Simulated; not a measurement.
# What SVWN5 and r²SCAN0 cost for CH9BOSi2

CH9BOSi2 has 14 atoms, and is taken here with a charge of −1 and with spin multiplicity 2. A run at the r²SCAN0-D3(BJ)/6-31G level (71 basis functions) needed 1.9 s, on 4 threads of an Intel Xeon 6975P-C (Granite Rapids).

Neighbour distances include: Si–Si 2.35 Å, Si–C 1.88 Å, B–Si 2.02 Å, B–O 1.35 Å. Single point with forces, computed with an electronic-structure code. Settings: 6-31G (71 functions); unrestricted. r²SCAN0-D3(BJ) took 1.9 s on 4 threads of an Intel Xeon 6975P-C (Granite Rapids). Result: energy −722.28367 hartree.

Another geometry was used too. Neighbour distances include: Si–Si 2.16 Å, Si–C 1.73 Å, B–Si 1.86 Å, B–O 1.25 Å. The geometry need not be a minimum. Single point, run with an electronic-structure code. Settings: 6-31G* (96 functions); unrestricted. SVWN5 took 0.65 s on 4 threads of an Intel Xeon 6975P-C (Granite Rapids). Result: energy −718.84807 hartree.

The r²SCAN0-D3(BJ)/6-31G run was launched with `dft run in.yaml --threads 4 --pin off --events-out ev --progress --plain --max-ram 10444MiB`.

Times are wall-clock times, each measured once on a host shared with other jobs, which makes it rough. The program was a development build of December 2026, and later builds may differ in speed. Unless noted, its times include a search for a lower state from other starts. The results hold for the settings shown, and need not be converged.
